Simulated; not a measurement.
# The cost of calculations on C4H2BrClN2

C4H2BrClN2 (SMILES Clc1ncncc1Br) has 10 atoms, and is taken here as neutral and with spin multiplicity 1. A run at the CCSD(T)/def2-SVP level (144 basis functions) took 73 s, on 2 threads of an Arm Neoverse V2.

Neighbour distances include: C–Br 1.87 Å, C–Cl 1.72 Å, C–N 1.32 to 1.33 Å, C–C 1.40 Å. Single points, computed with an electronic-structure code. Hardware for each run: 2 threads of an Arm Neoverse V2.

| Method | Basis | Energy (hartree) | Correlation energy (hartree) | Wall time | Notes |
| --- | --- | --- | --- | --- | --- |
| MP2 | def2-TZVPP (304 functions) | −3295.00987 | −1.47113 | 20 s | 20 frozen orbitals |
| CCSD(T) | def2-SVP (144 functions) | −3294.03242 | −1.26548 | 73 s | 20 frozen orbitals |

No ratio is drawn from the two times, since the runs differ in settings.

Another geometry was used too. Neighbour distances include: C–Br 1.88 Å, C–Cl 1.71 Å, C–N 1.32 Å, C–C 1.39 to 1.40 Å. Single point, computed with an electronic-structure code. Settings: def2-SVP (144 functions); no search from other starts. r²SCAN-D4 took 4.8 s on 2 threads of an Arm Neoverse V2. Result: energy −3296.64695 hartree, HOMO–LUMO gap 4.15 eV.

The CCSD(T)/def2-SVP run was launched with `dft run input.yaml --threads 2 --pin off --max-ram 5220MiB --events-out events.jsonl --progress --plain --runs-dir runs`.

Each time is the wall time of a single run on a host shared with other jobs, which makes it rough. The program was a development build of December 2026, and later builds may differ in speed. Unless noted, its times include a search for a lower state from other starts. The results hold for the settings shown, and need not be converged.
